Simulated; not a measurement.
CH5ClO2Si: results and run times by method

CH5ClO2Si (SMILES CO[SiH](O)Cl) has 10 atoms, and is taken here as neutral and with spin multiplicity 1. A run at the CCSD(T)/def2-TZVPP level (247 basis functions) finished in 3.9 s, on one NVIDIA H100 GPU and 2 threads of an AMD EPYC 7R13 (Zen 3). Every run below took under a minute.

Neighbour distances include: Si–Cl 2.06 Å, Si–O 1.62 Å, C–O 1.41 Å, Si–H 1.47 Å. Single points, run with an electronic-structure code.

Method     Basis                       Energy (hartree)  Correlation energy (hartree)  HOMO–LUMO gap (eV)  Dipole (D)  Wall time  Hardware                                            Notes
PBE-D4     def2-TZVPP (247 functions)  −940.95823        –                             6.93                1.53        3.0 s      2 threads, AMD EPYC 7R13 (Zen 3)                    also forces
r²SCAN-D4  def2-TZVPP (247 functions)  −941.35814        –                             7.88                1.58        6.0 s      2 threads, AMD EPYC 7R13 (Zen 3)                    also forces
B3LYP-D4   def2-TZVPP (247 functions)  −941.56109        –                             8.85                1.58        6.5 s      2 threads, AMD EPYC 7R13 (Zen 3)                    also forces
PBE0-D4    def2-TZVPP (247 functions)  −941.03155        –                             9.42                –           4.4 s      2 threads, AMD EPYC 7R13 (Zen 3)
ωB97M-V    def2-TZVPP (247 functions)  −941.40176        –                             13.36               1.59        13 s       2 threads, AMD EPYC 7R13 (Zen 3)                    also forces
B2PLYP     def2-TZVPP (247 functions)  −941.12838        –                             –                   –           7.0 s      2 threads, AMD EPYC 7R13 (Zen 3)                    13 frozen orbitals
MP2        def2-QZVPP (461 functions)  −940.27058        −1.03644                      –                   –           3.5 s      1 × NVIDIA H100 + 2 threads, AMD EPYC 7R13 (Zen 3)  13 frozen orbitals
CCSD(T)    def2-TZVPP (247 functions)  −940.23583        −1.03348                      –                   –           3.9 s      1 × NVIDIA H100 + 2 threads, AMD EPYC 7R13 (Zen 3)  13 frozen orbitals

On like hardware and at like settings, r²SCAN-D4/def2-TZVPP took about 2.0 times as long as PBE-D4/def2-TZVPP, and ωB97M-V/def2-TZVPP about 4.4 times. No ratio to PBE-D4/def2-TZVPP is drawn for some of the others, since the runs differ in hardware or settings.

Neighbour distances at the start include: Si–Cl 2.01 Å, Si–O 1.61 to 1.62 Å, C–O 1.40 Å, Si–H 1.45 Å. Geometry optimisation, run with an electronic-structure code. Settings: def2-TZVP (197 functions). PBE0-D4 took 45 s on one NVIDIA H100 GPU and 2 threads of an AMD EPYC 7R13 (Zen 3). Result: energy −941.02864 hartree, dipole 1.60 D.

The CCSD(T)/def2-TZVPP run was launched with:
    dft run in.yaml --threads 2 --pin off --events-out ev --progress --plain --max-ram 22528MiB --backend cuda --devices 0, --max-vram 18GiB

Times are wall-clock times, each measured once on a host shared with other jobs, which makes it rough. Other jobs may have used the GPU too. The program was a development build of December 2026, and later builds may differ in speed. Unless noted, its times include a search for a lower state from other starts. Results belong to these settings; their convergence is not shown here.
